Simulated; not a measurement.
# Timings for CH7BInNO: LDA, CCSD(T) and more

CH7BInNO (SMILES [CH3][InH][B](N)O) has 12 atoms, and is taken here as neutral and with spin multiplicity 1. A run at the CCSD(T)/def2-TZVPP level (272 basis functions) needed 6.1 min, on 4 threads of an Arm Neoverse V1. Every run below took under ten minutes.

Neighbour distances include: In–C 2.17 Å, In–B 2.28 Å, B–O 1.37 Å, B–N 1.41 Å. Single points, computed with an electronic-structure code. Settings: core potential. Each one ran with 4 threads of an Arm Neoverse V1.

| Method | Basis | Energy (hartree) | Correlation energy (hartree) | HOMO–LUMO gap (eV) | Dipole (D) | Wall time | Notes |
| --- | --- | --- | --- | --- | --- | --- | --- |
| LDA | def2-TZVPP (272 functions) | −385.44218 | – | 3.35 | – | 1.4 s |  |
| revPBE-D4 | def2-TZVPP (272 functions) | −387.43770 | – | 3.51 | – | 2.3 s |  |
| B97M-V | def2-TZVPP (272 functions) | −387.40908 | – | 3.72 | – | 11 s |  |
| r²SCAN-D4 | def2-TZVPP (272 functions) | −387.38959 | – | 3.90 | 3.73 | 6.0 s | also forces |
| HSE06-D4 | def2-TZVPP (272 functions) | −387.19134 | – | 4.52 | – | 4.0 s |  |
| PBE0-D4 | def2-TZVPP (272 functions) | −387.20394 | – | 5.28 | – | 3.6 s |  |
| r²SCAN0-D4 | def2-TZVPP (272 functions) | −387.33360 | – | 5.55 | – | 6.0 s |  |
| PBE-QIDH | def2-TZVPP (272 functions) | −386.96614 | – | – | – | 7.5 s | 8 frozen orbitals |
| MP2 | def2-QZVPP (520 functions) | −386.57613 | −1.26814 | – | – | 28 s | 8 frozen orbitals |
| RPA@PBE | def2-TZVPP (272 functions) | −386.84236 | −1.60639 | – | – | 12 s | 8 frozen orbitals |
| CCSD(T) | def2-TZVPP (272 functions) | −386.39030 | −1.09323 | – | – | 6.1 min | 8 frozen orbitals |

On like hardware and at like settings, PBE-QIDH/def2-TZVPP took about 5.2 times as long as LDA/def2-TZVPP, RPA@PBE/def2-TZVPP about 7.9 times and CCSD(T)/def2-TZVPP about 250 times. No ratio to LDA/def2-TZVPP is drawn for r²SCAN-D4/def2-TZVPP or MP2/def2-QZVPP, since the runs differ in settings.

The CCSD(T)/def2-TZVPP run was launched with `dft run in.yaml --threads 4 --pin off --events-out ev --progress --plain --max-ram 10444MiB`.

Times are wall-clock times, each measured once on a shared host, where other jobs can slow it. The times of the program are those of a development build of December 2026. Unless noted, its times include a search for a lower state from other starts. Results belong to these settings; their convergence is not shown here.
